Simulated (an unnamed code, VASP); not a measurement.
# Timings for Hf2PbN4: r²SCAN

The system is a crystal of composition Hf2PbN4. A relaxation of cell and atoms at the r²SCAN+rVV10 level (7 atoms, 4×4×8 k mesh) took 34 min in VASP, with 1 MPI rank on an Intel Xeon.

Starting cell: 7 atoms, space group P4/mmm, edges of 5.450, 5.450 and 2.990 Å, angles of 90°, 12.69 Å³ per atom. Relaxation of cell and atoms, run with VASP 6.6.1. Settings: plane waves to 660 eV with PAW (Hf_pv, N, Pb_d); a 4×4×8 k mesh; no spin polarisation. r²SCAN+rVV10 took 34 min with 1 MPI rank on an Intel Xeon. Result: relaxed volume 12.74 Å³/atom, no gap.

The time of r²SCAN+rVV10 includes a first relaxation with PBE, which took 8.4 min.

Starting cell: 7 atoms, space group P4/mmm, edges of 5.494, 5.494 and 3.189 Å, angles of 90°, 13.75 Å³ per atom. Relaxation of cell and atoms, run with the unnamed code. Further output: fields on a grid. Settings: plane waves to 420 eV with PAW; a 4×4×6 k mesh; no spin polarisation; PBEsol. Result: relaxed volume 12.69 Å³/atom, no gap.

Each step of the r²SCAN+rVV10 run was launched with `mpirun -np 1 vasp_std > vasp.out`.

Each time is the wall time of a single run on a host shared with other jobs, which makes it rough. Results belong to these settings; their convergence is not shown here.
